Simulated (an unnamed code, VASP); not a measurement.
# The cost of calculations on Cl2

The system is Cl2 in a periodic box. A run at the HSE06-D3(BJ) level (2 atoms, 1×1×1 k mesh) needed 2.9 s in the unnamed code, on one NVIDIA H100 GPU and 2 threads of an AMD EPYC 7R13 (Zen 3).

Cell: 2 atoms, edges of 12.244, 12.744 and 13.244 Å, angles of 90°. Single points, computed with the unnamed code. Settings: a 1×1×1 k mesh; no spin polarisation. Each run used one NVIDIA H100 GPU and 2 threads of an AMD EPYC 7R13 (Zen 3).

| Method | Basis | Gap (eV) | Largest force (eV/Å) | Wall time | Notes |
| --- | --- | --- | --- | --- | --- |
| PBE | PAW, 420 eV | 2.94 | 0.021 | 1.5 s | also forces |
| RPBE | PAW, 420 eV | 2.98 | 0.155 | 1.6 s | also forces |
| r²SCAN | PAW, 500 eV | 3.37 | 0.280 | 2.4 s | also forces |
| HSE06-D3(BJ) | PAW, 420 eV | 4.65 | – | 2.9 s |  |

No ratio to PBE is drawn for r²SCAN or HSE06-D3(BJ), since the runs differ in settings. From PBE to HSE06-D3(BJ) the gap goes from 2.94 to 4.65 eV.

Another structure of this composition, at the start: 2 atoms, edges of 12.000, 12.400 and 13.000 Å, angles of 90°. Relaxations of the atoms, run with VASP 6.6.1. Settings: plane waves to 600 eV with PAW (Cl); a 1×1×1 k mesh; no spin polarisation; symmetry off. Each one ran with 1 MPI rank on an Intel Xeon Platinum 8488C (Sapphire Rapids).

| Method | Gap (eV) |
| --- | --- |
| PBE | 3.06 |
| r²SCAN | 3.55 |

The gap is 0.49 eV wider with r²SCAN than with PBE.

Another structure of this composition, at the start: 2 atoms, edges of 12.000, 12.500 and 13.000 Å, angles of 90°. Relaxation of the atoms, run with the unnamed code. Settings: plane waves to 420 eV with PAW (an earlier set); a 1×1×1 k mesh; no spin polarisation. B3LYP took 26 s on one NVIDIA H100 GPU and 2 threads of an AMD EPYC 7R13 (Zen 3). Result: gap 4.89 eV.

The r²SCAN (VASP) run was launched with `mpirun -np 1 vasp_std > vasp.out`.

Times are wall-clock times, each measured once on a host shared with other jobs, which makes it rough. Other jobs may have used the GPU too. The times of the unnamed code are those of a development build of December 2026. Gaps lie between the cell's highest filled and lowest empty level on the k mesh. The results hold for the settings shown, and need not be converged.
